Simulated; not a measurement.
C4H3FO2: results and run times by method

C4H3FO2 (SMILES FC=C1OC=CO1) has 10 atoms, and is taken here as neutral and with spin multiplicity 1. A run at the r²SCAN-D4/def2-SVP level (113 basis functions) took 1.9 s, on 2 threads of an Intel Xeon at 2.7 GHz. Every run below took under ten seconds.

Neighbour distances: C–F 1.35 Å, C–O 1.36 to 1.37 Å, C–C 1.33 Å, C–H 1.07 Å. Single points, computed with an electronic-structure code. Each one ran with 2 threads of an Intel Xeon at 2.7 GHz.

Method     Basis                     Energy (hartree)  Wall time  Notes
r²SCAN-D4  def2-SVP (113 functions)  −403.92420        1.9 s      no search from other starts
HF         STO-3G (38 functions)     −397.01723        0.35 s

No cost ratio is given, since the runs differ in settings.

The r²SCAN-D4/def2-SVP run was launched with:
    dft run input.yaml --threads 2 --pin off --max-ram 4350MiB --events-out events.jsonl --progress --plain --runs-dir runs

Times are wall-clock times, each measured once on a host shared with other jobs, which makes it rough. The times of the program are those of a development build of December 2026. Unless noted, its times include a search for a lower state from other starts. Results belong to these settings; their convergence is not shown here.
